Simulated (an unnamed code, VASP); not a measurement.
# NaBH4: results and run times by method

The system is a crystal of composition NaBH4. A relaxation of cell and atoms at the r²SCAN+rVV10 level (6 atoms, 8×8×6 k mesh) took 40 min in VASP, with 1 MPI rank on an Intel Xeon.

Starting cell: 6 atoms, space group P4/mmm, edges of 3.046, 3.046 and 4.756 Å, angles of 90°, 7.35 Å³ per atom. Relaxation of cell and atoms, run with VASP 6.6.1. Settings: plane waves to 550 eV with PAW (B, H, Na_pv); an 8×8×6 k mesh; no spin polarisation. r²SCAN+rVV10 took 40 min with 1 MPI rank on an Intel Xeon. Result: relaxed volume 6.65 Å³/atom, no gap.

The time of r²SCAN+rVV10 includes a first relaxation with PBE, which took 2.0 min.

Starting cell: 6 atoms, space group P4/mmm, edges of 3.328, 3.328 and 4.789 Å, angles of 90°, 8.84 Å³ per atom. Relaxation of cell and atoms, computed with the unnamed code. Further output: fields on a grid. Settings: plane waves to 420 eV with PAW; a 6×6×4 k mesh; no spin polarisation. PBEsol result: relaxed volume 7.35 Å³/atom, no gap.

Each step of the r²SCAN+rVV10 run was launched with `mpirun -np 1 vasp_std > vasp.out`.

Times are wall-clock times, each measured once on a host shared with other jobs, which makes it rough. The results hold for the settings shown, and need not be converged.
